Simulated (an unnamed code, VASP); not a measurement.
# What r²SCAN cost for Mn2SbN3

The system is a crystal of composition Mn2SbN3. A run at the r²SCAN level (6 atoms, 8×8×12 k mesh) finished in 4.2 min in the unnamed code, on 1 thread of an Arm Neoverse V1.

Starting cell: 6 atoms, space group Cmmm, edges of 5.285, 5.285 and 2.885 Å, angles of 90°, 90° and 113.5°, 12.31 Å³ per atom. Relaxation of cell and atoms, computed with VASP 6.6.1. Further output: populations. Settings: plane waves to 600 eV with PAW (Mn_pv, N, Sb); a 3×3×4 k mesh; spin-polarised; PBE. Result: relaxed volume 11.39 Å³/atom, no gap, net moment 4.49 μB.

Another cell: 6 atoms, space group Cmmm, edges of 5.358, 5.358 and 2.832 Å, angles of 90°, 90° and 122.6°, 11.42 Å³ per atom. Single point with forces, stress and populations, run with the unnamed code. Settings: plane waves to 500 eV with PAW; an 8×8×12 k mesh; spin-polarised. r²SCAN took 4.2 min on 1 thread of an Arm Neoverse V1. Result: no gap, pressure 3.4 GPa, largest force 0.594 eV/Å, net moment 5.37 μB.

The forces show that the atoms are well away from equilibrium.

The r²SCAN run was launched with `dft run input.yaml --threads 1 --pin off --max-ram 2560MiB --backend cpu --events-out ev --progress --plain --runs-dir out`.

Each time is the wall time of a single run on a host shared with other jobs, which makes it rough. The times of the unnamed code are those of a development build of December 2026. With spin, its times can include a search for a lower state. The 3×3×4 mesh is coarse, and a denser one would cost more. Some runs may not have reached the lowest state. The results hold for the settings shown, and need not be converged.
